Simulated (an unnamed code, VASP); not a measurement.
# The cost of calculations on BaNiF4

The system is a crystal of composition BaNiF4. A run at the r²SCAN+U level (12 atoms, 6×6×4 k mesh) finished in 2.0 h in VASP, with 1 MPI rank on an AMD EPYC (Zen 5).

Starting cell: 12 atoms, space group Cmc2_1, edges of 7.495, 7.495 and 5.811 Å, angles of 90°, 90° and 147.6°, 14.56 Å³ per atom. Relaxation of cell and atoms, computed with the unnamed code. Further output: populations. Settings: plane waves to 420 eV with PAW; an 8×8×6 k mesh; spin-polarised; PBE. Result: relaxed volume 15.20 Å³/atom, gap 1.11 eV.

Another cell: 12 atoms, space group Cmc2_1, edges of 7.539, 7.539 and 5.808 Å, angles of 90°, 90° and 148°, 14.59 Å³ per atom. Single point with forces, stress and populations, computed with VASP 6.6.1. Settings: plane waves to 660 eV with PAW (Ba_sv, F, Ni); a 6×6×4 k mesh; spin-polarised. r²SCAN+U (U = 2.5 eV on Ni) took 2.0 h with 1 MPI rank on an AMD EPYC (Zen 5). Result: gap 4.37 eV, pressure 0.0 GPa, largest force 0.213 eV/Å, net moment 4.00 μB.

The time of r²SCAN+U includes a first step with PBE, which took 27 min.

Each step of the r²SCAN+U run was launched with `mpirun -np 1 vasp_std > vasp.out`.

Times are wall-clock times, each measured once on a host shared with other jobs, which makes it rough. Gaps are read on the k mesh, which can miss the band edges. The results hold for the settings shown, and need not be converged.
